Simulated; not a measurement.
# How long does r²SCAN take for ZnSiHOClF?

ZnSiHOClF has 6 atoms, and is taken here with a charge of +1 and with spin multiplicity 3, which need not be its ground state. A run at the r²SCAN-D4/def2-SVP level (100 basis functions) finished in 7.8 s, on 1 thread of an Intel Xeon 6975P-C (Granite Rapids). Every run below took under ten seconds.

Neighbour distances: Zn–Cl 2.41 Å, Si–F 1.60 Å, Si–O 1.60 Å, O–H 0.96 Å. No bond of normal length joins ZnCl and SiHOF, which come within 2.57 Å. Single points, computed with an electronic-structure code. Settings: unrestricted. Hardware for each run: 1 thread of an Intel Xeon 6975P-C (Granite Rapids).

| Method | Basis | Energy (hartree) | Wall time | Notes |
| --- | --- | --- | --- | --- |
| r²SCAN-D4 | def2-SVP (100 functions) | −2703.72302 | 7.8 s | no search from other starts |
| HF | STO-3G (47 functions) | −2670.02435 | 7.2 s |  |

No cost ratio is given, since the runs differ in settings.

The r²SCAN-D4/def2-SVP run was launched with `dft run input.yaml --threads 1 --pin off --max-ram 2610MiB --events-out events.jsonl --progress --plain --runs-dir runs`.

Times are wall-clock times, each measured once on a host shared with other jobs, which makes it rough. The program was a development build of December 2026, and later builds may differ in speed. Unless noted, its times include a search for a lower state from other starts. The results hold for the settings shown, and need not be converged.
